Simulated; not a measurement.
# Timings for In11As11H28: PBE, PBE0 and more

In11As11H28 has 50 atoms, and is taken here as neutral and with spin multiplicity 1. A run at the PBE0-D4/def2-TZVP level (1246 basis functions) finished in 33 s, on one NVIDIA H100 GPU and 11 threads of an AMD EPYC 7R13 (Zen 3), building on an earlier run. Every run below took under a minute.

Neighbour distances: In–As 2.62 to 2.76 Å, In–H 1.74 to 1.75 Å, As–H 1.53 Å. Single points, computed with an electronic-structure code. Settings: def2-TZVP (1246 functions); no search from other starts; density fitting; core potential; started from an earlier run. Each run used one NVIDIA H100 GPU and 11 threads of an AMD EPYC 7R13 (Zen 3).
- PBE-D4: 16 s; energy −26699.88273 hartree, HOMO–LUMO gap 3.07 eV
- r²SCAN-D4: 24 s; energy −26704.24523 hartree, HOMO–LUMO gap 3.47 eV
- PBE0-D4 (also forces): 33 s; energy −26700.63143 hartree, HOMO–LUMO gap 4.70 eV, dipole 4.74 D

No ratio to PBE-D4 is drawn for r²SCAN-D4 or PBE0-D4, because of different settings or a start from an earlier run.

The PBE0-D4 run was launched with `dft run in.yaml --threads 11 --pin off --events-out ev --progress --plain --max-ram 174080MiB --backend cuda --devices 0, --max-vram 75GiB`.

Each time is the wall time of a single run on a host shared with other jobs, which makes it rough. The times of the program are those of a development build of December 2026. The results hold for the settings shown, and need not be converged.
